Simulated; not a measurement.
# CH2As: results and run times by method

CH2As has 4 atoms, and is taken here as neutral and with spin multiplicity 2. A run at the CCSDTQ/cc-pVDZ level (51 basis functions) finished in 1.8 min, on one NVIDIA H100 GPU and 2 threads of an AMD EPYC 7R13 (Zen 3). Every run below took under five minutes.

Neighbour distances: C–As 1.75 Å, As–H 1.53 Å, C–H 1.08 Å. Single points, run with an electronic-structure code.

| Method | Basis | Energy (hartree) | Correlation energy (hartree) | Dipole (D) | Wall time | Hardware | Notes |
| --- | --- | --- | --- | --- | --- | --- | --- |
| BLYP | cc-pVDZ (51 functions) | −2275.06627 | – | – | 1.2 s | 1 thread, AMD EPYC 7R13 (Zen 3) | unrestricted |
| PBE | cc-pVDZ (51 functions) | −2274.64425 | – | – | 1.1 s | 1 thread, AMD EPYC 7R13 (Zen 3) | unrestricted |
| r²SCAN | cc-pVDZ (51 functions) | −2275.00141 | – | 0.23 | 3.7 s | 1 thread, AMD EPYC 7R13 (Zen 3) | unrestricted; also forces |
| HF | cc-pVDZ (51 functions) | −2273.10981 | – | – | 1.3 s | 1 thread, AMD EPYC 7R13 (Zen 3) | unrestricted |
| B3LYP | cc-pVDZ (51 functions) | −2275.07748 | – | – | 1.9 s | 1 thread, AMD EPYC 7R13 (Zen 3) | unrestricted |
| PBE0 | cc-pVDZ (51 functions) | −2274.71129 | – | 0.26 | 2.5 s | 1 thread, AMD EPYC 7R13 (Zen 3) | unrestricted; also forces |
| ωB97M-V | cc-pVDZ (51 functions) | −2274.88170 | – | 0.29 | 9.5 s | 1 thread, AMD EPYC 7R13 (Zen 3) | unrestricted; also forces |
| B2PLYP | cc-pVDZ (51 functions) | −2274.56523 | – | – | 2.7 s | 1 thread, AMD EPYC 7R13 (Zen 3) | 15 frozen orbitals; unrestricted |
| RPA@PBE | cc-pVDZ (51 functions) | −2273.46210 | −0.39541 | – | 2.3 s | 1 thread, AMD EPYC 7R13 (Zen 3) | 15 frozen orbitals; unrestricted |
| CCSD(T) | cc-pVDZ (51 functions) | −2273.35650 | −0.26706 | – | 16 s | 1 thread, AMD EPYC 7R13 (Zen 3) | 15 frozen orbitals; restricted open-shell; also forces |
| CCSD(T) | def2-TZVPP (107 functions) | −2273.45304 | −0.32070 | – | 7.5 s | 1 × NVIDIA H100 + 2 threads, AMD EPYC 7R13 (Zen 3) | 15 frozen orbitals; restricted open-shell |
| CCSDT(Q) | cc-pVDZ (51 functions) | −2273.35874 | −0.24892 | – | 55 s | 1 thread, AMD EPYC 7R13 (Zen 3) | 15 frozen orbitals; unrestricted |
| CCSDTQ | cc-pVDZ (51 functions) | −2273.35865 | −0.26921 | – | 1.8 min | 1 × NVIDIA H100 + 2 threads, AMD EPYC 7R13 (Zen 3) | 15 frozen orbitals; restricted open-shell |

No ratio to PBE/cc-pVDZ is drawn for the higher levels, because of different hardware or settings or searches for a lower state. ⟨S²⟩ of the unrestricted determinant reaches 1.30, against 0.75 for a pure spin state. CCSDTQ/cc-pVDZ lies 2.15 millihartree below CCSD(T)/cc-pVDZ. The T1 diagnostic reaches 0.082, so coupled cluster is less dependable here than usual. A busy host probably lengthened the run of CCSDTQ/cc-pVDZ.

The CCSDTQ/cc-pVDZ run was launched with `dft run in.yaml --threads 2 --pin off --events-out ev --progress --plain --max-ram 24576MiB --backend cuda --devices 0, --max-vram 18GiB`.

Times are wall-clock times, each measured once on a shared host, where other jobs can slow it. Other jobs may have used the GPU too. The times of the program are those of a development build of December 2026. Unless noted, its times include a search for a lower state from other starts. Results belong to these settings; their convergence is not shown here.
